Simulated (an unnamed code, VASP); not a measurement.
Ag3Cu13I16 at 2 levels of theory: results, times and hardware

The system is a periodic cell of composition Ag3Cu13I16. A run at the r²SCAN level (64 atoms, 1×1×1 shifted k mesh) took 8.2 s in the unnamed code, on one NVIDIA GB200 GPU and 8 threads of an Arm Neoverse V2.

Cell: 64 atoms, edges of 12.063 Å, angles of 90°, 27.43 Å³ per atom. Single point with forces, populations and analysis of states, computed with the unnamed code. Settings: plane waves to 500 eV with PAW; a 1×1×1 shifted k mesh; no spin polarisation; symmetry off. r²SCAN took 8.2 s on one NVIDIA GB200 GPU and 8 threads of an Arm Neoverse V2. Result: gap 2.47 eV, largest force 0.064 eV/Å.

The cell is the same as above. Single point with forces and stress, run with VASP 6.6.1. Settings: plane waves to 520 eV with PAW (Ag, Cu, I); a 1×1×1 shifted k mesh; no spin polarisation; symmetry off; PBEsol, with 1 MPI rank on an AMD EPYC (Zen 5). Result: gap 1.95 eV, pressure 0.1 GPa, largest force 0.028 eV/Å.

The r²SCAN run was launched with:
    dft run in.yaml --threads 8 --pin off --max-ram 118750MiB --runs-dir r --events-out ev --progress --plain --backend cuda --devices 0, --max-vram 170GiB

Each time is the wall time of a single run on a shared host, where other jobs can slow it. Other jobs may have used the GPU too. The times of the unnamed code are those of a development build of December 2026. Gaps are read on the k mesh, which can miss the band edges. Results belong to these settings; their convergence is not shown here.
